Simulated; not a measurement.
# How long does HSE06 take for Zn8Ga16NO31?

The system is a supercell of composition Zn8Ga16NO31 with a charge of +1 per cell. A run at the HSE06 level (56 atoms, 1×1×1 shifted k mesh) finished in 26 s, on one NVIDIA GB200 GPU and 8 threads of an Arm Neoverse V2. Every run below took under a minute.

Cell: 56 atoms, edges of 8.340 Å, angles of 90°, 10.36 Å³ per atom. Single point with forces, populations and analysis of states, computed with an electronic-structure code. Settings: plane waves to 420 eV with PAW; a 1×1×1 shifted k mesh; spin-polarised; symmetry off. HSE06 took 26 s on one NVIDIA GB200 GPU and 8 threads of an Arm Neoverse V2. Result: gap 1.83 eV, largest force 1.063 eV/Å, net moment 2.00 μB.

The forces show that the atoms are well away from equilibrium.

Starting cell: 56 atoms, edges of 8.340 Å, angles of 90°, 10.36 Å³ per atom. Its atoms' positions may differ from those above. Relaxation of the atoms, run with an electronic-structure code. Further output: populations. Settings: plane waves to 420 eV with PAW; a 1×1×1 shifted k mesh; spin-polarised; symmetry off. PBEsol took 7.6 s on one NVIDIA GB200 GPU and 8 threads of an Arm Neoverse V2. Result: gap 0.41 eV, net moment 2.00 μB.

The HSE06 run was launched with `dft run in.yaml --threads 8 --pin off --max-ram 118750MiB --runs-dir r --events-out ev --progress --plain --backend cuda --devices 0, --max-vram 170GiB`.

Times are wall-clock times, each measured once on a host shared with other jobs, which makes it rough. Other jobs may have used the GPU too. The times of the program are those of a development build of December 2026. With spin, its times can include a search for a lower state. Gaps lie between the cell's highest filled and lowest empty level on the k mesh. The 1×1×1 mesh is coarse, and a denser one would cost more. Results belong to these settings; their convergence is not shown here.
